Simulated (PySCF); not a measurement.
# The cost of calculations on C10H10O2

C10H10O2 (SMILES COC(=O)C=Cc1ccccc1) has 22 atoms, and is taken here as neutral and with spin multiplicity 1. An NMR calculation at the PBE0/pcSseg-1 level (254 basis functions) needed 4.0 min in PySCF, on 1 thread of an Intel Xeon at 2.5 GHz. Every run below took under five minutes.

Neighbour distances: C–O 1.21 to 1.41 Å, C–C 1.34 to 1.47 Å, C–H 1.09 to 1.10 Å. NMR calculations, computed with PySCF 2.14.0 (with in-house routines). Settings: pcSseg-1 (254 functions); density fitting; continuum solvent, chloroform. Each run used 1 thread of an Intel Xeon at 2.5 GHz.
- PBE0: 4.0 min; mean C shielding 52.7 ppm, mean H shielding 24.75 ppm, HOMO–LUMO gap 4.96 eV
- WP04: 3.5 min; mean C shielding 40.6 ppm, mean H shielding 25.31 ppm, HOMO–LUMO gap 4.04 eV
- ωB97X-D: 2.8 min; mean C shielding 51.8 ppm, mean H shielding 24.85 ppm, HOMO–LUMO gap 8.31 eV

No ratio to PBE0 is drawn for WP04 or ωB97X-D, because of possibly different loads on the hosts.

Each time is the wall time of a single run on a host shared with other jobs, which makes it rough. The results hold for the settings shown, and need not be converged.
